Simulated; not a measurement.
What PBEsol and HSE06 cost for SrO

The system is a periodic cell of composition SrO. A run at the HSE06 level (216 atoms, 1×1×1 shifted k mesh) needed 11 min, on one NVIDIA GB300 GPU and 8 threads of an Arm Neoverse V2.

Cell: 216 atoms, space group Fm-3m, edges of 15.368 Å, angles of 90°, 16.80 Å³ per atom. Single points with forces, populations and analysis of states, computed with an electronic-structure code. Settings: no spin polarisation. Each run used one NVIDIA GB300 GPU and 8 threads of an Arm Neoverse V2.

Method  Basis        k mesh         Gap (eV)  Wall time  Notes
PBEsol  PAW, 420 eV  1×1×1          3.19      17 s       also stress
r²SCAN  PAW, 500 eV  1×1×1          3.78      24 s
HSE06   PAW, 420 eV  1×1×1 shifted  5.12      11 min     symmetry off

No ratio to PBEsol is drawn for r²SCAN or HSE06, since the runs differ in settings.

Times are wall-clock times, each measured once on a shared host, where other jobs can slow it. Other jobs may have used the GPU too. The program was a development build of December 2026, and later builds may differ in speed. Gaps are read on the k mesh, which can miss the band edges. The results hold for the settings shown, and need not be converged.
